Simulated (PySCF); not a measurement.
# Timings for C5H6O2SeSi: B97-2 and B3LYP

C5H6O2SeSi (SMILES O=c1cc([SeH])occ1[SiH3]) has 15 atoms, and is taken here as neutral and with spin multiplicity 1. A run at the B3LYP/def2-SVP level (178 basis functions) took 13 s in PySCF, on 1 thread of an AMD EPYC 7B13 (Zen 3). Every run below took under a minute.

Neighbour distances include: C–Se 1.90 Å, Si–C 1.89 Å, C–O 1.22 to 1.35 Å, C–C 1.34 to 1.46 Å. NMR calculation, run with PySCF 2.14.0 (with in-house routines). Settings: pcSseg-1 (214 functions); density fitting; continuum solvent, benzene. B97-2 took 32 s on 1 thread of an AMD EPYC 7B13 (Zen 3). Result: mean C shielding 34.4 ppm, mean H shielding 26.70 ppm, HOMO–LUMO gap 5.49 eV.

The geometry is the same as above. Single point, computed with PySCF 2.14.0 (with in-house routines). Settings: def2-SVP (178 functions); density fitting; continuum solvent, benzene. B3LYP took 13 s on 1 thread of an AMD EPYC 7B13 (Zen 3). Result: energy −3035.01701 hartree, HOMO–LUMO gap 5.39 eV, dipole 3.83 D.

Times are wall-clock times, each measured once on a host shared with other jobs, which makes it rough. The results hold for the settings shown, and need not be converged.
